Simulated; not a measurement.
What PBE and CCSD(T) cost for C8Bi

C8Bi has 9 atoms, and is taken here with a charge of +1 and with spin multiplicity 1. A run at the CCSD(T)/def2-SVP level (138 basis functions) finished in 63 s, on 4 threads of an Arm Neoverse V2, building on an earlier run. Every run below took under five minutes.

Neighbour distances: C–Bi 2.22 to 2.25 Å, C–C 1.27 to 1.56 Å. Single points, computed with an electronic-structure code. Settings: no search from other starts; core potential; started from an earlier run. Each run used 4 threads of an Arm Neoverse V2.

Method      Basis                      Energy (hartree)  Correlation energy (hartree)  HOMO–LUMO gap (eV)  Wall time  Notes
BLYP-D4     def2-TZVP (298 functions)  −518.86133        –                             0.98                4.2 s
PBE-D4      def2-TZVP (298 functions)  −518.61022        –                             0.98                5.5 s      also forces
r²SCAN-D4   def2-TZVP (298 functions)  −518.85103        –                             1.12                8.0 s
PBE0-D4     def2-TZVP (298 functions)  −518.54606        –                             2.29                7.0 s
r²SCANh-D4  def2-TZVP (298 functions)  −518.79594        –                             1.63                11 s
B2PLYP      def2-TZVP (298 functions)  −518.43970        –                             –                   13 s       12 frozen orbitals
MP2         def2-TZVP (298 functions)  −517.51981        −1.66095                      –                   23 s       12 frozen orbitals
CCSD(T)     def2-SVP (138 functions)   −516.73776        −1.22851                      –                   63 s       12 frozen orbitals

No ratio to PBE-D4/def2-TZVP is drawn for the higher levels, since the runs differ in settings.

The CCSD(T)/def2-SVP run was launched with:
    dft run in.yaml --threads 4 --pin off --events-out ev --progress --plain --max-ram 4787MiB

Times are wall-clock times, each measured once on a host shared with other jobs, which makes it rough. The program was a development build of December 2026, and later builds may differ in speed. The results hold for the settings shown, and need not be converged.
